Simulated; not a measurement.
# The cost of calculations on C5H14Si

C5H14Si has 20 atoms, and is taken here with a charge of +1 and with spin multiplicity 2. A run at the CCSD(T)/def2-SVP level (158 basis functions) finished in 11 s, on one NVIDIA H100 GPU and 2 threads of an AMD EPYC 7R13 (Zen 3), building on an earlier run.

Neighbour distances: Si–C 1.90 to 1.91 Å, C–C 1.54 Å, C–H 1.11 Å. Single points, computed with an electronic-structure code. Settings: unrestricted; no search from other starts. Each one ran with one NVIDIA H100 GPU and 2 threads of an AMD EPYC 7R13 (Zen 3).
- PBE-D4 (def2-TZVP, 276 functions; started from an earlier run): 11 s; energy −487.80240 hartree
- PBE0-D4 (def2-TZVP, 276 functions): 10 s; energy −487.86131 hartree
- CCSD(T) (def2-SVP, 158 functions; 10 frozen orbitals; started from an earlier run): 11 s; energy −486.81726 hartree, correlation energy −0.92998 hartree

No ratio to PBE-D4/def2-TZVP is drawn for PBE0-D4/def2-TZVP or CCSD(T)/def2-SVP, since the runs differ in settings.

Another geometry was used too. Neighbour distances: Si–C 1.84 to 2.02 Å, C–C 1.62 Å, C–H 0.89 to 1.22 Å. No bond of normal length joins C5H13Si and H, which come within 1.34 Å. The geometry need not be a minimum. Single point with forces, computed with an electronic-structure code. Settings: cc-pVDZ (158 functions); unrestricted; no search from other starts. PBE-QIDH (10 frozen orbitals) took 14 s on one NVIDIA H100 GPU and 2 threads of an AMD EPYC 7R13 (Zen 3). Result: energy −487.44795 hartree.

The CCSD(T)/def2-SVP run was launched with `dft run in.yaml --threads 2 --pin off --events-out ev --progress --plain --max-ram 32768MiB --backend cuda --devices 0, --max-vram 18GiB`.

Each time is the wall time of a single run on a host shared with other jobs, which makes it rough. Other jobs may have used the GPU too. The times of the program are those of a development build of December 2026. Results belong to these settings; their convergence is not shown here.
